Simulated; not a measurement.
# The cost of calculations on Ru4

Ru4 has 4 atoms, and is taken here with a charge of −1 and with spin multiplicity 2. A run at the MP2/def2-TZVPD level (160 basis functions) took 21 s, on 4 threads of an Arm Neoverse V2, building on an earlier run. Every run below took under five minutes.

Neighbour distances: Ru–Ru 2.23 to 2.72 Å. Single points, run with an electronic-structure code. Settings: def2-TZVPD (160 functions); unrestricted; no search from other starts; core potential; started from an earlier run. Each one ran with 4 threads of an Arm Neoverse V2.

| Method | Energy (hartree) | Correlation energy (hartree) | Wall time | Notes |
| --- | --- | --- | --- | --- |
| LDA | −378.93226 | – | 4.5 s |  |
| PBE-D4 | −379.69320 | – | 19 s | also forces |
| r²SCAN-D4 | −379.70229 | – | 90 s |  |
| PBE0-D4 | −379.45540 | – | 32 s |  |
| B2PLYP | −378.96642 | – | 94 s | no frozen orbitals |
| MP2 | −378.05490 | −1.63703 | 21 s | no frozen orbitals |

No ratio to PBE-D4 is drawn for the higher levels, since the runs differ in settings. The highest filled level lies above zero in at least one run, where the extra charge is then held only by the finite basis. ⟨S²⟩ of the unrestricted determinant reaches 7.69, against 0.75 for a pure spin state.

The MP2 run was launched with `dft run in.yaml --threads 4 --pin off --events-out ev --progress --plain --max-ram 3916MiB`.

Times are wall-clock times, each measured once on a shared host, where other jobs can slow it. The program was a development build of December 2026, and later builds may differ in speed. Results belong to these settings; their convergence is not shown here.
